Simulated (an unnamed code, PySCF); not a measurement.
# SnI3Cl at 13 levels of theory: results, times and hardware

SnI3Cl (SMILES [Cl][Sn]([I])([I])[I]) has 5 atoms, and is taken here as neutral and with spin multiplicity 1. A run at the CCSD(T)/def2-SVP level (122 basis functions) finished in 4.2 s in the unnamed code, on 4 threads of an AMD EPYC 9R45 (Zen 5).

Neighbour distances: Sn–I 2.66 Å, Sn–Cl 2.31 Å. Single points, run with the unnamed code. Settings: core potential. Each one ran with 4 threads of an AMD EPYC 9R45 (Zen 5).

| Method | Basis | Energy (hartree) | Correlation energy (hartree) | HOMO–LUMO gap (eV) | Dipole (D) | Wall time | Notes |
| --- | --- | --- | --- | --- | --- | --- | --- |
| LDA | def2-TZVPP (242 functions) | −1564.77935 | – | 2.48 | – | 0.75 s |  |
| revPBE-D4 | def2-TZVPP (242 functions) | −1567.93432 | – | 2.64 | – | 1.1 s |  |
| B97M-V | def2-TZVPP (242 functions) | −1567.66784 | – | 3.20 | – | 4.1 s |  |
| r²SCAN-D4 | def2-TZVPP (242 functions) | −1568.24071 | – | 3.00 | 1.10 | 2.6 s | also forces |
| BHLYP-D4 | def2-TZVPP (242 functions) | −1567.64137 | – | 6.23 | – | 3.0 s |  |
| HSE06-D4 | def2-TZVPP (242 functions) | −1567.73019 | – | 3.71 | – | 2.4 s |  |
| PBE0-D4 | def2-TZVPP (242 functions) | −1567.74358 | – | 4.45 | – | 2.2 s |  |
| B2PLYP | def2-TZVPP (242 functions) | −1566.99550 | – | – | – | 4.0 s | 21 frozen orbitals |
| MP2 | def2-TZVPP (242 functions) | −1565.02905 | −1.98067 | – | – | 3.1 s | 21 frozen orbitals |
| RPA@PBE | def2-TZVPP (242 functions) | −1565.52431 | −2.54200 | – | – | 3.8 s | 21 frozen orbitals |
| CCSD(T) | def2-SVP (122 functions) | −1563.48080 | −0.63084 | – | – | 4.2 s | 21 frozen orbitals |

With matching settings and hardware, B2PLYP/def2-TZVPP took about 3.6 times as long as revPBE-D4/def2-TZVPP, MP2/def2-TZVPP about 2.8 times and RPA@PBE/def2-TZVPP about 3.5 times. No ratio to revPBE-D4/def2-TZVPP is drawn for r²SCAN-D4/def2-TZVPP or CCSD(T)/def2-SVP, since the runs differ in settings.

Another geometry was used too. Neighbour distances: Sn–I 2.65 to 2.66 Å, Sn–Cl 2.31 Å. Single points, computed with PySCF 2.14.0. Settings: density fitting; core potential. Each one ran with 2 threads of an Intel Xeon Platinum 8488C (Sapphire Rapids).

| Method | Basis | Energy (hartree) | Correlation energy (hartree) | HOMO–LUMO gap (eV) | Dipole (D) | Notes |
| --- | --- | --- | --- | --- | --- | --- |
| PBE-D4 | def2-TZVPP (242 functions) | −1567.62130 | – | 2.61 | 1.08 |  |
| r²SCAN-D4 | def2-TZVPP (242 functions) | −1568.24077 | – | 3.00 | 1.10 |  |
| B3LYP-D4 | def2-TZVPP (242 functions) | −1568.22003 | – | 3.96 | 1.12 |  |
| B2PLYP | def2-TZVPP (242 functions) | −1566.99547 | – | – | – | 21 frozen orbitals |
| MP2 | def2-TZVPP (242 functions) | −1565.02883 | −1.98059 | – | – | 21 frozen orbitals |
| CCSD(T) | def2-SVP (122 functions) | −1563.48104 | −0.63120 | – | – | 21 frozen orbitals |

The CCSD(T)/def2-SVP (unnamed code) run was launched with `dft run in.yaml --threads 4 --pin off --events-out ev --progress --plain --max-ram 11315MiB`.

Times are wall-clock times, each measured once on a shared host, where other jobs can slow it. The unnamed code was a development build of December 2026, and later builds may differ in speed. Unless noted, its times include a search for a lower state from other starts. Results belong to these settings; their convergence is not shown here.
